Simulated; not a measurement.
# How long does CCSD(T) take for C4H7N?

C4H7N (SMILES CCC#CN) has 12 atoms, and is taken here as neutral and with spin multiplicity 1. A run at the CCSD(T)/def2-SVP level (105 basis functions) needed 17 s, on 2 threads of an Intel Xeon at 2.5 GHz (Skylake/Cascade Lake).

Neighbour distances: C–N 1.36 Å, C–C 1.23 to 1.54 Å, N–H 1.02 Å, C–H 1.11 Å. Single points, run with an electronic-structure code. Hardware for each run: 2 threads of an Intel Xeon at 2.5 GHz (Skylake/Cascade Lake).

| Method | Basis | Energy (hartree) | Correlation energy (hartree) | Wall time | Notes |
| --- | --- | --- | --- | --- | --- |
| MP2 | def2-TZVPP (253 functions) | −210.87083 | −0.86516 | 15 s | 5 frozen orbitals |
| CCSD(T) | def2-SVP (105 functions) | −210.55303 | −0.78091 | 17 s | 5 frozen orbitals |

No cost ratio is given, since the runs differ in settings.

Another geometry was used too. Neighbour distances: C–N 1.35 Å, C–C 1.20 to 1.53 Å, N–H 1.01 Å, C–H 1.09 to 1.10 Å. Single point, run with an electronic-structure code. Settings: def2-SVP (105 functions); no search from other starts. r²SCAN-D4 took 3.6 s on 2 threads of an Intel Xeon at 2.5 GHz (Skylake/Cascade Lake). Result: energy −211.03027 hartree, HOMO–LUMO gap 6.04 eV.

The CCSD(T)/def2-SVP run was launched with `dft run input.yaml --threads 2 --pin off --max-ram 5220MiB --events-out events.jsonl --progress --plain --runs-dir runs`.

Each time is the wall time of a single run on a shared host, where other jobs can slow it. The times of the program are those of a development build of December 2026. Unless noted, its times include a search for a lower state from other starts. The results hold for the settings shown, and need not be converged.
